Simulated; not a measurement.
# What HF and r²SCAN cost for Si2NH5O

Si2NH5O (SMILES N[Si](=O)[SiH3]) has 9 atoms, and is taken here as neutral and with spin multiplicity 1. A run at the r²SCAN-D4/def2-SVP level (89 basis functions) needed 2.5 s, on 2 threads of an Arm Neoverse N1. Every run below took under ten seconds.

Neighbour distances include: Si–Si 2.29 Å, Si–O 1.51 Å, Si–N 1.71 Å, Si–H 1.46 to 1.47 Å. Single points, run with an electronic-structure code. Each one ran with 2 threads of an Arm Neoverse N1.

| Method | Basis | Energy (hartree) | Wall time | Notes |
| --- | --- | --- | --- | --- |
| r²SCAN-D4 | def2-SVP (89 functions) | −711.59033 | 2.5 s | no search from other starts |
| HF | STO-3G (33 functions) | −701.65160 | 0.22 s |  |

No cost ratio is given, since the runs differ in settings.

The r²SCAN-D4/def2-SVP run was launched with `dft run input.yaml --threads 2 --pin off --max-ram 4350MiB --events-out events.jsonl --progress --plain --runs-dir runs`.

Each time is the wall time of a single run on a shared host, where other jobs can slow it. The program was a development build of December 2026, and later builds may differ in speed. Unless noted, its times include a search for a lower state from other starts. Results belong to these settings; their convergence is not shown here.
